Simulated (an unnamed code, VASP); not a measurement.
# How long does HSE06 take for AuSb?

The system is a crystal of composition AuSb. A run at the HSE06 level (2 atoms, 4×4×4 k mesh) took 4.8 min in VASP, with 1 MPI rank on an Intel Xeon Platinum 8375C (Ice Lake).

Starting cell: 2 atoms, space group Fm-3m, edges of 4.051 Å, angles of 60°, 23.50 Å³ per atom. Relaxation of cell and atoms, run with the unnamed code. Settings: plane waves to 420 eV with PAW; a 16×16×16 k mesh; no spin polarisation; PBE. Result: relaxed volume 23.83 Å³/atom, no gap.

Another cell: 2 atoms, space group Fm-3m, edges of 3.753 Å, angles of 60°, 18.69 Å³ per atom. Single point, computed with VASP 6.6.1. Settings: plane waves to 400 eV with PAW (Au, Sb); a 4×4×4 k mesh; no spin polarisation. HSE06 took 4.8 min with 1 MPI rank on an Intel Xeon Platinum 8375C (Ice Lake). Result: no gap, pressure 31.5 GPa.

The time of HSE06 includes a first step with PBE, which took 3.5 s.

Each step of the HSE06 run was launched with `mpirun -np 1 vasp_std > vasp.out`.

Times are wall-clock times, each measured once on a shared host, where other jobs can slow it. The unnamed code was a development build of December 2026. The 4×4×4 mesh is coarse, and a denser one would cost more. The results hold for the settings shown, and need not be converged.
